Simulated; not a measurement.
# How long does CCSD(T) take for SiOCl3?

SiOCl3 has 5 atoms, and is taken here with a charge of −1 and with spin multiplicity 1. A run at the CCSD(T)/def2-SVP level (86 basis functions) finished in 5.4 s, on 1 thread of an Arm Neoverse V1. Every run below took under a minute.

Neighbour distances: Si–Cl 2.12 Å, Si–O 1.54 Å. Single points, run with an electronic-structure code. Settings: def2-SVP (86 functions). Hardware for each run: 1 thread of an Arm Neoverse V1.

| Method | Energy (hartree) | Correlation energy (hartree) | Wall time | Notes |
| --- | --- | --- | --- | --- |
| PBE | −1744.19833 | – | 2.1 s |  |
| SVWN5 | −1738.86947 | – | 1.1 s |  |
| r²SCAN | −1744.85310 | – | 5.7 s |  |
| HF | −1741.94586 | – | 0.93 s |  |
| B3LYP | −1745.04086 | – | 3.0 s |  |
| PBE0-D4 | −1744.34717 | – | 2.9 s |  |
| ωB97M-V | −1744.90210 | – | 13 s |  |
| B2PLYP | −1744.35719 | – | 4.5 s | 21 frozen orbitals |
| MP2 | −1742.62006 | −0.67420 | 1.4 s | 21 frozen orbitals |
| RPA@PBE | −1742.94047 | −1.04229 | 3.3 s | 21 frozen orbitals |
| CCSD(T) | −1742.67049 | −0.72463 | 5.4 s | 21 frozen orbitals |

With matching settings and hardware, B2PLYP took about 2.1 times as long as PBE, MP2 about 0.63 times and RPA@PBE about 1.6 times. A ratio under one can come from fewer iterations or a quieter host. No ratio to PBE is drawn for CCSD(T), since the runs differ in settings. MP2 gives 93 % of the correlation energy of CCSD(T).

The CCSD(T) run was launched with `dft run job.yaml --threads 1 --pin off --max-ram 3480MiB --events-out events.jsonl --progress --plain --runs-dir runs`.

Times are wall-clock times, each measured once on a shared host, where other jobs can slow it. The program was a development build of December 2026, and later builds may differ in speed. Unless noted, its times include a search for a lower state from other starts. Results belong to these settings; their convergence is not shown here.
